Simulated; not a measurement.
Consider SrBr$_{2}$.

```yaml
crystal:
  lattice:
    - [7.40513, 0.00000, 0.00000]
    - [0.00000, 7.40513, 0.00000]
    - [0.00000, 0.00000, 7.40513]
  atoms:
    - { symbol: Sr, position: [0.00000, 0.00000, 0.00000] }
    - { symbol: Sr, position: [0.50000, 0.50000, 0.00000] }
    - { symbol: Sr, position: [0.50000, 0.00000, 0.50000] }
    - { symbol: Sr, position: [0.00000, 0.50000, 0.50000] }
    - { symbol: Br, position: [0.25000, 0.25000, 0.25000] }
    - { symbol: Br, position: [0.75000, 0.75000, 0.25000] }
    - { symbol: Br, position: [0.75000, 0.25000, 0.75000] }
    - { symbol: Br, position: [0.25000, 0.75000, 0.75000] }
    - { symbol: Br, position: [0.75000, 0.25000, 0.25000] }
    - { symbol: Br, position: [0.25000, 0.75000, 0.25000] }
    - { symbol: Br, position: [0.25000, 0.25000, 0.75000] }
    - { symbol: Br, position: [0.75000, 0.75000, 0.75000] }
```

Space group Fm-3m; started from the fluorite prototype.

Computed with DFT, r2SCANh, plane waves, PAW.

> Predict the valence pseudo-density and electron localisation function between the atoms.

Sr–Br (3.21 Å): the density is about 0.12 e/Å³ at the midpoint; the ELF peaks at about 0.90 in the valence shell of Br, 0.9 Å from its nucleus, and drops to about 0.05 between the two atoms; an ionic contact with no shared pair.

[The picture that belongs here is missing.]

Computed valence pseudo-density and electron localisation function on the (110) plane of the conventional cell, in this order. 

Timing: the r2SCANh single point behind this (3 atoms in its input) needed 31 s on 2 threads (processor not recorded). The program was a development build.
